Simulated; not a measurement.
# GeI2 at 9 levels of theory: results, times and hardware

GeI2 has 3 atoms, and is taken here as neutral and with spin multiplicity 3, which need not be its ground state. A run at the RPA@PBE/def2-TZVP level (148 basis functions) took 3.9 s, on 4 threads of an Arm Neoverse V2, building on an earlier run. Every run below took under ten seconds.

Neighbour distances: Ge–I 2.56 Å. Single points, computed with an electronic-structure code. Settings: unrestricted; no search from other starts. Each run used 4 threads of an Arm Neoverse V2.

| Method | Basis | Energy (hartree) | Correlation energy (hartree) | Wall time | Notes |
| --- | --- | --- | --- | --- | --- |
| PBE-D4 | def2-TZVP (148 functions) | −2672.10560 | – | 1.8 s | core potential; started from an earlier run |
| r²SCAN-D4 | def2-TZVP (148 functions) | −2672.66041 | – | 4.3 s | core potential; started from an earlier run |
| HF | STO-3G (72 functions) | −15753.16784 | – | 0.80 s |  |
| BHLYP-D4 | def2-TZVP (148 functions) | −2672.32539 | – | 3.3 s | core potential; started from an earlier run |
| HSE06-D4 | def2-TZVP (148 functions) | −2672.20307 | – | 3.4 s | core potential; started from an earlier run |
| PBE0-D4 | def2-TZVP (148 functions) | −2672.20466 | – | 3.4 s | core potential; started from an earlier run |
| PBE-QIDH | def2-TZVP (148 functions) | −2671.55879 | – | 4.6 s | 17 frozen orbitals; core potential; started from an earlier run |
| MP2 | def2-TZVP (148 functions) | −2669.91202 | −1.18902 | 2.4 s | 17 frozen orbitals; core potential; started from an earlier run |
| RPA@PBE | def2-TZVP (148 functions) | −2670.20995 | −1.54117 | 3.9 s | 17 frozen orbitals; core potential; started from an earlier run |

No ratio to PBE-D4/def2-TZVP is drawn for the higher levels, because of a start from an earlier run.

The RPA@PBE/def2-TZVP run was launched with `dft run in.yaml --threads 4 --pin off --events-out ev --progress --plain --max-ram 3916MiB`.

Times are wall-clock times, each measured once on a host shared with other jobs, which makes it rough. The times of the program are those of a development build of December 2026. Results belong to these settings; their convergence is not shown here.
